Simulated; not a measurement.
Ta2Se5: results and run times by method

The system is a crystal of composition Ta2Se5. A relaxation of cell and atoms at the r²SCAN level (7 atoms, 8×8×8 k mesh) needed 10 min, on 2 threads of an Intel Xeon Platinum 8259CL (Cascade Lake).

Starting cell: 7 atoms, space group Cmmm, edges of 5.078, 4.969 and 8.371 Å, angles of 90°, 107.7° and 90°, 28.76 Å³ per atom. Relaxation of cell and atoms, computed with an electronic-structure code. Further output: fields on a grid. Settings: plane waves to 500 eV with PAW; an 8×8×8 k mesh; no spin polarisation. r²SCAN took 10 min on 2 threads of an Intel Xeon Platinum 8259CL (Cascade Lake). Result: relaxed volume 28.35 Å³/atom, no gap.

Starting cell: 7 atoms, edges of 4.793, 4.818 and 8.462 Å, angles of 90°, 106.4° and 90°, 26.79 Å³ per atom. Relaxation of cell and atoms, run with an electronic-structure code. Settings: plane waves to 420 eV with PAW; a 4×4×4 k mesh; no spin polarisation. PBEsol took 80 s on 2 threads of an AMD EPYC 7R32 (Zen 2). Result: relaxed volume 27.46 Å³/atom, no gap.

The r²SCAN run was launched with:
    dft run input.yaml --threads 2 --pin off --max-ram 5120MiB --backend cpu --events-out ev --progress --plain --runs-dir out

Times are wall-clock times, each measured once on a host shared with other jobs, which makes it rough. The times of the program are those of a development build of December 2026. The results hold for the settings shown, and need not be converged.
